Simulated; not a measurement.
# What PBE and PBE0 cost for Li4H3

Li4H3 has 7 atoms, and is taken here with a charge of +1 and with spin multiplicity 3, which need not be its ground state. A run at the PBE0-D4/def2-TZVP level (74 basis functions) took 1.1 s, on 4 threads of an Arm Neoverse V2. Every run below took under ten seconds.

Neighbour distances: Li–Li 2.49 to 2.73 Å, Li–H 1.82 to 1.83 Å. Single points, run with an electronic-structure code. Settings: def2-TZVP (74 functions); unrestricted; no search from other starts. Each one ran with 4 threads of an Arm Neoverse V2.
- PBE-D4 (started from an earlier run): 0.70 s; energy −31.47390 hartree
- r²SCAN-D4 (started from an earlier run): 1.2 s; energy −31.55005 hartree
- PBE0-D4: 1.1 s; energy −31.48642 hartree

No ratio to PBE-D4 is drawn for r²SCAN-D4 or PBE0-D4, because of different settings or a start from an earlier run.

The PBE0-D4 run was launched with `dft run in.yaml --threads 4 --pin off --events-out ev --progress --plain --max-ram 3916MiB`.

Each time is the wall time of a single run on a shared host, where other jobs can slow it. The times of the program are those of a development build of December 2026. The results hold for the settings shown, and need not be converged.
